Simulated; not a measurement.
C14H26MnN4 at 6 levels of theory: results, times and hardware

C14H26MnN4 has 45 atoms, and is taken here with a charge of +1 and with spin multiplicity 5, which need not be its ground state. A run at the PBE0-D4/def2-TZVP level (759 basis functions) took 12 s, on one NVIDIA H100 GPU and 2 threads of an AMD EPYC 7R13 (Zen 3).

Neighbour distances: Mn–N 2.06 Å, C–N 1.34 to 1.45 Å, C–C 1.42 to 1.52 Å, C–H 1.10 to 1.12 Å. Single points, run with an electronic-structure code. Settings: def2-TZVP (759 functions); unrestricted; no search from other starts; density fitting. Hardware for each run: one NVIDIA H100 GPU and 2 threads of an AMD EPYC 7R13 (Zen 3).

Method     Energy (hartree)  Wall time  Notes
BLYP-D4    −1919.11411       8.0 s      started from an earlier run
PBE-D4     −1918.12703       8.5 s      started from an earlier run
r²SCAN-D4  −1918.86336       12 s       started from an earlier run
BHLYP-D4   −1918.82959       10 s       started from an earlier run
PBE0-D4    −1918.20184       12 s
ωB97M-V    −1918.86019       22 s       started from an earlier run

No ratio to PBE-D4 is drawn for the higher levels, because of different settings or a start from an earlier run. ⟨S²⟩ of the unrestricted determinant reaches 6.98, against 6.00 for a pure spin state.

The PBE0-D4 run was launched with:
    dft run in.yaml --threads 2 --pin off --events-out ev --progress --plain --max-ram 22528MiB --backend cuda --devices 0, --max-vram 18GiB

Each time is the wall time of a single run on a host shared with other jobs, which makes it rough. Other jobs may have used the GPU too. The times of the program are those of a development build of December 2026. Results belong to these settings; their convergence is not shown here.
